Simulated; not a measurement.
# Timings for BSi2H4F: HF and r²SCAN

BSi2H4F (SMILES B[SiH2][Si]F) has 8 atoms, and is taken here as neutral and with spin multiplicity 1. A run at the r²SCAN-D4/def2-SVP level (84 basis functions) finished in 1.1 s, on 2 threads of an Arm Neoverse V2.

Neighbour distances include: Si–Si 2.33 Å, Si–F 1.66 Å, B–Si 1.93 Å, Si–H 1.49 Å. Single points, computed with an electronic-structure code. Each one ran with 2 threads of an Arm Neoverse V2.

| Method | Basis | Energy (hartree) | Wall time | Notes |
| --- | --- | --- | --- | --- |
| r²SCAN-D4 | def2-SVP (84 functions) | −705.63346 | 1.1 s | no search from other starts |
| HF | STO-3G (32 functions) | −695.88444 | 0.08 s |  |

No cost ratio is given, since the runs differ in settings.

The r²SCAN-D4/def2-SVP run was launched with `dft run input.yaml --threads 2 --pin off --max-ram 4350MiB --events-out events.jsonl --progress --plain --runs-dir runs`.

Each time is the wall time of a single run on a host shared with other jobs, which makes it rough. The times of the program are those of a development build of December 2026. Unless noted, its times include a search for a lower state from other starts. Results belong to these settings; their convergence is not shown here.
